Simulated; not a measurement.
# CH4Cl2Si: results and run times by method

CH4Cl2Si has 8 atoms, and is taken here as neutral and with spin multiplicity 1. A geometry optimisation at the PBE0-D4/6-31G* level (80 basis functions) finished in 35 s, on 1 thread of an Arm Neoverse V1. Every run below took under a minute.

Neighbour distances: Si–Cl 2.05 Å, C–H 1.08 Å. No bond of normal length joins CH4 and SiCl2, which come within 3.33 Å. Single points, computed with an electronic-structure code. Each one ran with 1 thread of an AMD EPYC (Zen 3).

| Method | Basis | Energy (hartree) | Wall time | Notes |
| --- | --- | --- | --- | --- |
| r²SCAN-D4 | def2-SVP (88 functions) | −1249.94372 | 5.4 s | no search from other starts |
| HF | STO-3G (36 functions) | −1234.56950 | 0.98 s |  |

No cost ratio is given, since the runs differ in settings.

Neighbour distances at the start: Si–Cl 2.10 Å, C–H 1.09 to 1.10 Å. No bond of normal length joins SiCl2 and CH4, which come within 2.66 Å. Geometry optimisation, computed with an electronic-structure code. Settings: 6-31G* (80 functions). PBE0-D4 took 35 s on 1 thread of an Arm Neoverse V1. Result: energy −1249.94335 hartree, dipole 1.35 D.

The PBE0-D4/6-31G* run was launched with `dft run input.yaml --threads 1 --pin off --max-ram 2048MiB --backend cpu --events-out ev --progress --plain --runs-dir out`.

Each time is the wall time of a single run on a host shared with other jobs, which makes it rough. The program was a development build of December 2026, and later builds may differ in speed. Unless noted, its times include a search for a lower state from other starts. Results belong to these settings; their convergence is not shown here.
